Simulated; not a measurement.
# Al2SnAsH2: results and run times by method

Al2SnAsH2 has 6 atoms, and is taken here as neutral and with spin multiplicity 2. A run at the r²SCAN-D4/def2-SVP level (104 basis functions) took 6.0 s, on 2 threads of an Intel Xeon Platinum 8259CL (Cascade Lake). Every run below took under a minute.

Neighbour distances include: Sn–As 3.21 Å, Al–Sn 2.65 to 2.68 Å, Al–As 2.36 to 2.43 Å, Al–Al 2.92 Å. Single points, computed with an electronic-structure code. Settings: unrestricted. Each run used 2 threads of an Intel Xeon Platinum 8259CL (Cascade Lake).

| Method | Basis | Energy (hartree) | Wall time | Notes |
| --- | --- | --- | --- | --- |
| r²SCAN-D4 | def2-SVP (104 functions) | −2935.84273 | 6.0 s | no search from other starts; core potential |
| HF | STO-3G (65 functions) | −8651.67689 | 11 s |  |

No ratio is drawn from the two times, since the runs differ in settings. ⟨S²⟩ of the unrestricted determinant reaches 1.27, against 0.75 for a pure spin state.

The r²SCAN-D4/def2-SVP run was launched with `dft run input.yaml --threads 2 --pin off --max-ram 4350MiB --events-out events.jsonl --progress --plain --runs-dir runs`.

Times are wall-clock times, each measured once on a host shared with other jobs, which makes it rough. The program was a development build of December 2026, and later builds may differ in speed. Unless noted, its times include a search for a lower state from other starts. Results belong to these settings; their convergence is not shown here.
